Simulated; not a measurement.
# Li3YBr6 at 2 levels of theory: results, times and hardware

The system is a crystal of composition Li3YBr6. A run at the r²SCAN level (20 atoms, 5×5×2 k mesh) took 2.4 min, on 1 thread of an Arm Neoverse V2.

Cell: 20 atoms, space group C2/c, edges of 6.937, 6.937 and 13.401 Å, angles of 94.9°, 94.9° and 119.5°, 27.67 Å³ per atom. Single points with forces, stress, populations, fields on a grid and field gradients, computed with an electronic-structure code. Settings: a 5×5×2 k mesh; no spin polarisation. Each one ran with 1 thread of an Arm Neoverse V2.

| Method | Basis | Gap (eV) | Pressure (GPa) | Largest force (eV/Å) | Wall time |
| --- | --- | --- | --- | --- | --- |
| PBE | PAW, 420 eV | 4.20 | −0.3 | 0.065 | 82 s |
| r²SCAN | PAW, 500 eV | 4.71 | −0.9 | 0.090 | 2.4 min |

No cost ratio is given, since the runs differ in settings.

The r²SCAN run was launched with `dft run input.yaml --threads 1 --pin off --max-ram 2560MiB --backend cpu --events-out ev --progress --plain --runs-dir out`.

Times are wall-clock times, each measured once on a host shared with other jobs, which makes it rough. The program was a development build of December 2026, and later builds may differ in speed. Gaps are read on the k mesh, which can miss the band edges. Results belong to these settings; their convergence is not shown here.
